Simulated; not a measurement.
# The cost of calculations on Al13B3N16

The system is a periodic cell of composition Al13B3N16. A run at the r²SCAN level (96 atoms, 1×1×1 shifted k mesh) needed 6.1 s, on one NVIDIA H100 GPU and 4 threads of an AMD EPYC 7R13 (Zen 3).

Cell: 96 atoms, space group P1, edges of 9.066, 10.422 and 9.673 Å, angles of 90°, 9.52 Å³ per atom. Single point with forces, populations and analysis of states, run with an electronic-structure code. Settings: plane waves to 500 eV with PAW; a 1×1×1 shifted k mesh; no spin polarisation; symmetry off. r²SCAN took 6.1 s on one NVIDIA H100 GPU and 4 threads of an AMD EPYC 7R13 (Zen 3). Result: gap 5.59 eV, largest force 0.333 eV/Å.

Starting cell: 96 atoms, space group P1, edges of 9.015, 10.410 and 9.671 Å, angles of 90°, 9.45 Å³ per atom. Relaxation of the atoms and part of the cell, run with an electronic-structure code. Further output: populations. Settings: plane waves to 420 eV with PAW; a 1×1×1 shifted k mesh; no spin polarisation; symmetry off. PBEsol took 11 s on one NVIDIA H100 GPU and 4 threads of an AMD EPYC 7R13 (Zen 3). Result: relaxed volume 9.52 Å³/atom, gap 4.87 eV.

The r²SCAN run was launched with `dft run in.yaml --threads 4 --pin off --max-ram 38950MiB --runs-dir r --events-out ev --progress --plain --backend cuda --devices 0, --max-vram 37GiB`.

Times are wall-clock times, each measured once on a shared host, where other jobs can slow it. Other jobs may have used the GPU too. The times of the program are those of a development build of December 2026. Gaps are read on the k mesh, which can miss the band edges. Results belong to these settings; their convergence is not shown here.
